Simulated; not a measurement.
# CH3AlFSi: results and run times by method

CH3AlFSi (SMILES C=[SiH][Al+][F]) has 7 atoms, and is taken here with a charge of +1 and with spin multiplicity 1. A run at the r²SCAN-D4/def2-SVP level (79 basis functions) finished in 1.2 s, on 1 thread of an Intel Xeon 6975P-C (Granite Rapids).

Neighbour distances include: Al–Si 2.44 Å, Al–F 1.63 Å, Si–C 1.76 Å, Si–H 1.47 Å. Single points, run with an electronic-structure code. Hardware for each run: 1 thread of an Intel Xeon 6975P-C (Granite Rapids).

| Method | Basis | Energy (hartree) | HOMO–LUMO gap (eV) | Wall time | Notes |
| --- | --- | --- | --- | --- | --- |
| r²SCAN-D4 | def2-SVP (79 functions) | −670.99597 | 2.98 | 1.2 s | no search from other starts |
| HF | STO-3G (31 functions) | −661.58961 | – | 0.12 s |  |

No ratio is drawn from the two times, since the runs differ in settings.

The r²SCAN-D4/def2-SVP run was launched with `dft run input.yaml --threads 1 --pin off --max-ram 2610MiB --events-out events.jsonl --progress --plain --runs-dir runs`.

Each time is the wall time of a single run on a shared host, where other jobs can slow it. The program was a development build of December 2026, and later builds may differ in speed. Unless noted, its times include a search for a lower state from other starts. Results belong to these settings; their convergence is not shown here.
